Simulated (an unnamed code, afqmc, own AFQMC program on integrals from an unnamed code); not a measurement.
# How long does CCSD(T) take for Si3PH8?

Si3PH8 has 12 atoms, and is taken here as neutral and with spin multiplicity 2. A run at the CCSD(T)/def2-QZVPP level (520 basis functions) took 3.2 min in the unnamed code, on one NVIDIA H100 GPU and 2 threads of an AMD EPYC 7R13 (Zen 3).

Neighbour distances: Si–P 2.25 to 2.27 Å, Si–H 1.49 to 1.50 Å. Single points, computed with the unnamed code. Settings: unrestricted.

| Method | Basis | Energy (hartree) | Correlation energy (hartree) | Wall time | Hardware | Notes |
| --- | --- | --- | --- | --- | --- | --- |
| PBE | def2-TZVP (196 functions) | −1214.01893 | – | 4.5 s | 2 threads, AMD EPYC 7R13 (Zen 3) |  |
| r²SCAN | def2-TZVP (196 functions) | −1214.53610 | – | 10 s | 2 threads, AMD EPYC 7R13 (Zen 3) |  |
| B3LYP | def2-TZVP (196 functions) | −1214.72816 | – | 7.0 s | 2 threads, AMD EPYC 7R13 (Zen 3) |  |
| PBE0 | def2-TZVP (196 functions) | −1214.14259 | – | 8.0 s | 2 threads, AMD EPYC 7R13 (Zen 3) |  |
| ωB97M-V | def2-TZVP (196 functions) | −1214.52688 | – | 21 s | 2 threads, AMD EPYC 7R13 (Zen 3) |  |
| B2PLYP | def2-TZVP (196 functions) | −1214.13293 | – | 10 s | 2 threads, AMD EPYC 7R13 (Zen 3) | 20 frozen orbitals |
| CCSD(T) | def2-TZVPP (280 functions) | −1212.83396 | −0.62119 | 17 s | 1 × NVIDIA H100 + 2 threads, AMD EPYC 7R13 (Zen 3) | 20 frozen orbitals |
| CCSD(T) | def2-QZVPP (520 functions) | −1212.90467 | −0.65554 | 3.2 min | 1 × NVIDIA H100 + 2 threads, AMD EPYC 7R13 (Zen 3) | 20 frozen orbitals |

No ratio to PBE/def2-TZVP is drawn for the higher levels, because of different hardware or settings or searches for a lower state.

The geometry is the same as above. Single point, run with afqmc (an in-house AFQMC program). Settings: def2-TZVP (196 functions); unrestricted; 25 correlated electrons; integrals made beforehand. AFQMC/CISD (phaseless, with the CISD trial state; statistical error 0.66 millihartree) result: energy −1212.80860 hartree.

Neighbour distances at the start: Si–P 2.22 Å, Si–H 1.46 to 1.47 Å. Geometry optimisation, computed with the unnamed code. Settings: def2-SVP (112 functions); unrestricted. PBE0 took 24 s on one NVIDIA H100 GPU and 2 threads of an AMD EPYC 7R13 (Zen 3). Result: energy −1213.72012 hartree, dipole 0.76 D.

The CCSD(T)/def2-QZVPP run was launched with `dft run in.yaml --threads 2 --pin off --events-out ev --progress --plain --max-ram 49920MiB --backend cuda --devices 0, --max-vram 37GiB`.

Each time is the wall time of a single run on a host shared with other jobs, which makes it rough. Other jobs may have used the GPU too. The unnamed code was a development build of December 2026, and later builds may differ in speed. Unless noted, its times include a search for a lower state from other starts. Results belong to these settings; their convergence is not shown here.
